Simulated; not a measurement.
# How long does CCSD(T) take for C5H8Cl2O?

C5H8Cl2O (SMILES ClC1COCC(Cl)C1) has 16 atoms, and is taken here as neutral and with spin multiplicity 1. A run at the CCSD(T)/def2-SVP level (160 basis functions) needed 42 s, on 4 threads of an Arm Neoverse V2.

Neighbour distances: C–Cl 1.81 to 1.82 Å, C–O 1.41 Å, C–C 1.53 to 1.55 Å, C–H 1.10 to 1.11 Å. Single points, run with an electronic-structure code. Each one ran with 4 threads of an Arm Neoverse V2.

| Method | Basis | Energy (hartree) | Correlation energy (hartree) | Wall time | Notes |
| --- | --- | --- | --- | --- | --- |
| MP2 | def2-TZVPP (382 functions) | −1189.42833 | −1.45674 | 11 s | 16 frozen orbitals |
| CCSD(T) | def2-SVP (160 functions) | −1188.60717 | −1.25708 | 42 s | 16 frozen orbitals |

No ratio is drawn from the two times, since the runs differ in settings.

Another geometry was used too. Neighbour distances: C–Cl 1.79 Å, C–O 1.40 to 1.41 Å, C–C 1.52 to 1.54 Å, C–H 1.09 to 1.10 Å. Single point, computed with an electronic-structure code. Settings: def2-SVP (160 functions); no search from other starts. r²SCAN-D4 took 2.1 s on 4 threads of an Arm Neoverse V2. Result: energy −1190.26033 hartree.

The CCSD(T)/def2-SVP run was launched with `dft run input.yaml --threads 4 --pin off --max-ram 7830MiB --events-out events.jsonl --progress --plain --runs-dir runs`.

Times are wall-clock times, each measured once on a shared host, where other jobs can slow it. The times of the program are those of a development build of December 2026. Unless noted, its times include a search for a lower state from other starts. The results hold for the settings shown, and need not be converged.
